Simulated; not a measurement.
# What HF and r²SCAN cost for CH7SiSn

CH7SiSn (SMILES C[SiH][SnH3]) has 10 atoms, and is taken here as neutral and with spin multiplicity 2. A run at the r²SCAN-D4/def2-SVP level (93 basis functions) finished in 2.3 s, on 2 threads of an Intel Xeon Platinum 8488C (Sapphire Rapids). Every run below took under ten seconds.

Neighbour distances include: Sn–Si 2.52 Å, Si–C 1.90 Å, Sn–H 1.69 to 1.71 Å, Si–H 1.47 Å. Single points, run with an electronic-structure code. Settings: unrestricted. Each one ran with 2 threads of an Intel Xeon Platinum 8488C (Sapphire Rapids).

| Method | Basis | Energy (hartree) | Wall time | Notes |
| --- | --- | --- | --- | --- |
| r²SCAN-D4 | def2-SVP (93 functions) | −545.94430 | 2.3 s | no search from other starts; core potential |
| HF | STO-3G (48 functions) | −6290.36664 | 0.79 s |  |

No cost ratio is given, since the runs differ in settings.

The r²SCAN-D4/def2-SVP run was launched with `dft run input.yaml --threads 2 --pin off --max-ram 4350MiB --events-out events.jsonl --progress --plain --runs-dir runs`.

Times are wall-clock times, each measured once on a shared host, where other jobs can slow it. The times of the program are those of a development build of December 2026. Unless noted, its times include a search for a lower state from other starts. The results hold for the settings shown, and need not be converged.
